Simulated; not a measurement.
# Timings for C6H5I: PBE, CCSD(T) and more

C6H5I has 12 atoms, and is taken here with a charge of +1 and with spin multiplicity 2. A run at the CCSD(T)/def2-TZVPP level (306 basis functions) needed 2.9 min, on one NVIDIA H100 GPU and 2 threads of an AMD EPYC 7R13 (Zen 3). Every run below took under five minutes.

Neighbour distances: C–I 2.09 Å, C–C 1.39 Å, C–H 1.08 Å. Single points, computed with an electronic-structure code. Settings: unrestricted; core potential. Hardware for each run: one NVIDIA H100 GPU and 2 threads of an AMD EPYC 7R13 (Zen 3).

| Method | Basis | Energy (hartree) | Correlation energy (hartree) | Wall time | Notes |
| --- | --- | --- | --- | --- | --- |
| PBE-D4 | def2-TZVPP (306 functions) | −528.82457 | – | 15 s |  |
| r²SCAN-D4 | def2-TZVPP (306 functions) | −529.10670 | – | 19 s |  |
| B3LYP-D4 | def2-TZVPP (306 functions) | −529.24198 | – | 16 s |  |
| PBE0-D4 | def2-TZVPP (306 functions) | −528.86338 | – | 15 s |  |
| ωB97M-V | def2-TZVPP (306 functions) | −529.00144 | – | 28 s |  |
| B2PLYP | def2-TZVPP (306 functions) | −528.74697 | – | 37 s | 10 frozen orbitals |
| MP2 | def2-QZVPP (574 functions) | −528.19200 | −1.61323 | 49 s | 10 frozen orbitals |
| CCSD(T) | def2-TZVPP (306 functions) | −528.02710 | −1.45918 | 2.9 min | 10 frozen orbitals |

No ratio to PBE-D4/def2-TZVPP is drawn for the higher levels, because of different settings or searches for a lower state. ⟨S²⟩ of the unrestricted determinant reaches 0.95, against 0.75 for a pure spin state. A busy host probably lengthened the runs of PBE-D4/def2-TZVPP and ωB97M-V/def2-TZVPP.

The CCSD(T)/def2-TZVPP run was launched with `dft run in.yaml --threads 2 --pin off --events-out ev --progress --plain --max-ram 32768MiB --backend cuda --devices 0, --max-vram 18GiB`.

Each time is the wall time of a single run on a shared host, where other jobs can slow it. Other jobs may have used the GPU too. The program was a development build of December 2026, and later builds may differ in speed. Unless noted, its times include a search for a lower state from other starts. The results hold for the settings shown, and need not be converged.
